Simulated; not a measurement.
# CuBHSO2F at 2 levels of theory: results, times and hardware

CuBHSO2F has 7 atoms, and is taken here as neutral and with spin multiplicity 1. A run at the r²SCAN-D4/def2-SVP level (110 basis functions) took 2.2 s, on 2 threads of an Arm Neoverse V2.

Neighbour distances include: Cu–F 2.22 Å, Cu–O 1.79 Å, S–F 1.73 Å, B–S 1.96 Å. Single points, computed with an electronic-structure code. Hardware for each run: 2 threads of an Arm Neoverse V2.
- r²SCAN-D4 (def2-SVP, 110 functions; no search from other starts): 2.2 s; energy −2313.80775 hartree
- HF (STO-3G, 48 functions): 1.8 s; energy −2284.32877 hartree

No cost ratio is given, since the runs differ in settings.

The r²SCAN-D4/def2-SVP run was launched with `dft run input.yaml --threads 2 --pin off --max-ram 4350MiB --events-out events.jsonl --progress --plain --runs-dir runs`.

Each time is the wall time of a single run on a host shared with other jobs, which makes it rough. The times of the program are those of a development build of December 2026. Unless noted, its times include a search for a lower state from other starts. The results hold for the settings shown, and need not be converged.
